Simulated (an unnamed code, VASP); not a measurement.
# CdF2 at 3 levels of theory: results, times and hardware

The system is a crystal of composition CdF2. A run at the HSE06 level (6 atoms, 6×6×4 k mesh) needed 26 min in the unnamed code, on 1 thread of an Intel Xeon at 2.7 GHz.

Cell: 6 atoms, space group P6_3mc, edges of 3.661, 3.661 and 7.133 Å, angles of 90°, 90° and 120°, 13.80 Å³ per atom. Single points, run with the unnamed code. Settings: plane waves to 420 eV with PAW; a 6×6×4 k mesh; no spin polarisation. Each one ran with 1 thread of an Intel Xeon at 2.7 GHz.
- PBE-D3(BJ) (started from an earlier run; also analysis of states): 11 s; gap 2.84 eV
- HSE06 (also forces, stress, bands on a path, DOS, populations and fields on a grid): 26 min; gap 4.87 eV, pressure −1.4 GPa, largest force 0.195 eV/Å

No ratio is drawn from the two times, since the runs differ in settings. The gap is 2.03 eV wider with HSE06 than with PBE-D3(BJ).

Starting cell: 6 atoms, space group P6_3mc, edges of 3.620, 3.620 and 7.057 Å, angles of 90°, 90° and 120°, 13.35 Å³ per atom. Relaxation of cell and atoms, computed with VASP 6.6.1. Settings: plane waves to 600 eV with PAW (Cd, F); a 12×12×4 k mesh; no spin polarisation; r²SCAN+rVV10. Result: relaxed volume 12.98 Å³/atom, gap 3.38 eV.

r²SCAN+rVV10 includes a first step with PBE.

The HSE06 run was launched with `dft run input.yaml --threads 1 --pin off --max-ram 2560MiB --backend cpu --events-out ev --progress --plain --runs-dir out`.

Each time is the wall time of a single run on a host shared with other jobs, which makes it rough. The times of the unnamed code are those of a development build of December 2026. Gaps are read on the k mesh, which can miss the band edges. Results belong to these settings; their convergence is not shown here.
